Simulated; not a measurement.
C2H7GaSi at 2 levels of theory: results, times and hardware

C2H7GaSi has 11 atoms, and is taken here as neutral and with spin multiplicity 1. A run at the r²SCAN-D4/def2-SVP level (113 basis functions) finished in 2.7 s, on 2 threads of an Arm Neoverse V1. Every run below took under ten seconds.

Neighbour distances include: Ga–Si 2.64 Å, Si–C 1.93 Å, C–C 1.52 Å, Si–H 1.50 Å. No bond of normal length joins C2H6GaSi and H, which come within 2.10 Å. Single points, computed with an electronic-structure code. Each run used 2 threads of an Arm Neoverse V1.

Method     Basis                     Energy (hartree)  Wall time  Notes
r²SCAN-D4  def2-SVP (113 functions)  −2294.21346       2.7 s      no search from other starts
HF         STO-3G (44 functions)     −2265.18980       1.0 s

No cost ratio is given, since the runs differ in settings.

The r²SCAN-D4/def2-SVP run was launched with:
    dft run input.yaml --threads 2 --pin off --max-ram 4350MiB --events-out events.jsonl --progress --plain --runs-dir runs

Each time is the wall time of a single run on a host shared with other jobs, which makes it rough. The program was a development build of December 2026, and later builds may differ in speed. Unless noted, its times include a search for a lower state from other starts. Results belong to these settings; their convergence is not shown here.
